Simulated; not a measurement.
# What HF and r²SCAN cost for C4H7ClSi

C4H7ClSi (SMILES C=C([SiH3])C(=C)Cl) has 13 atoms, and is taken here as neutral and with spin multiplicity 1. A run at the r²SCAN-D4/def2-SVP level (127 basis functions) finished in 2.6 s, on 2 threads of an Intel Xeon Platinum 8259CL (Cascade Lake). Every run below took under ten seconds.

Neighbour distances include: C–Cl 1.74 Å, Si–C 1.90 Å, C–C 1.33 to 1.46 Å, Si–H 1.46 Å. Single points, run with an electronic-structure code. Each run used 2 threads of an Intel Xeon Platinum 8259CL (Cascade Lake).

| Method | Basis | Energy (hartree) | HOMO–LUMO gap (eV) | Wall time | Notes |
| --- | --- | --- | --- | --- | --- |
| r²SCAN-D4 | def2-SVP (127 functions) | −905.77246 | 4.13 | 2.6 s | no search from other starts |
| HF | STO-3G (45 functions) | −893.80115 | – | 0.42 s |  |

No cost ratio is given, since the runs differ in settings.

The r²SCAN-D4/def2-SVP run was launched with `dft run input.yaml --threads 2 --pin off --max-ram 5220MiB --events-out events.jsonl --progress --plain --runs-dir runs`.

Each time is the wall time of a single run on a shared host, where other jobs can slow it. The program was a development build of December 2026, and later builds may differ in speed. Unless noted, its times include a search for a lower state from other starts. The results hold for the settings shown, and need not be converged.
